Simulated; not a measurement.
# What HF and r²SCAN cost for C3H8MgSn

C3H8MgSn has 13 atoms, and is taken here as neutral and with spin multiplicity 1. A run at the r²SCAN-D4/def2-SVP level (126 basis functions) needed 7.5 s, on 2 threads of an Intel Xeon at 2.5 GHz (Skylake/Cascade Lake). Every run below took under ten seconds.

Neighbour distances include: Mg–Sn 2.94 Å, Sn–C 2.28 Å, Mg–C 2.41 to 2.57 Å, C–C 1.33 to 1.49 Å. Single points, computed with an electronic-structure code. Each run used 2 threads of an Intel Xeon at 2.5 GHz (Skylake/Cascade Lake).

| Method | Basis | Energy (hartree) | Wall time | Notes |
| --- | --- | --- | --- | --- |
| r²SCAN-D4 | def2-SVP (126 functions) | −533.26302 | 7.5 s | no search from other starts; core potential |
| HF | STO-3G (59 functions) | −6277.18333 | 2.8 s |  |

No ratio is drawn from the two times, since the runs differ in settings.

The r²SCAN-D4/def2-SVP run was launched with `dft run input.yaml --threads 2 --pin off --max-ram 4350MiB --events-out events.jsonl --progress --plain --runs-dir runs`.

Times are wall-clock times, each measured once on a shared host, where other jobs can slow it. The times of the program are those of a development build of December 2026. Unless noted, its times include a search for a lower state from other starts. Results belong to these settings; their convergence is not shown here.
